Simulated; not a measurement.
# The cost of calculations on BGeNH2

BGeNH2 (SMILES B[N+]#[Ge-]) has 5 atoms, and is taken here as neutral and with spin multiplicity 3, which need not be its ground state. A run at the PBE0/def2-TZVPD level (146 basis functions) finished in 11 s, on 2 threads of an Arm Neoverse V1. Every run below took under a minute.

Neighbour distances: Ge–N 1.68 Å, B–N 1.39 Å, B–H 1.20 Å. Single point, computed with an electronic-structure code. Settings: def2-TZVPD (146 functions); unrestricted. PBE0 took 11 s on 2 threads of an Arm Neoverse V1. Result: energy −2157.37535 hartree.

Another geometry was used too. Neighbour distances: Ge–N 1.65 Å, B–N 1.39 Å, B–H 1.18 Å. Single point, computed with an electronic-structure code. Settings: def2-SVP (70 functions); unrestricted; no search from other starts. r²SCAN-D4 took 1.6 s on 2 threads of an Arm Neoverse V1. Result: energy −2157.32905 hartree.

The PBE0/def2-TZVPD run was launched with `dft run input.yaml --threads 2 --pin off --max-ram 4350MiB --events-out events.jsonl --progress --plain --runs-dir runs`.

Each time is the wall time of a single run on a host shared with other jobs, which makes it rough. The program was a development build of December 2026, and later builds may differ in speed. Unless noted, its times include a search for a lower state from other starts. Results belong to these settings; their convergence is not shown here.
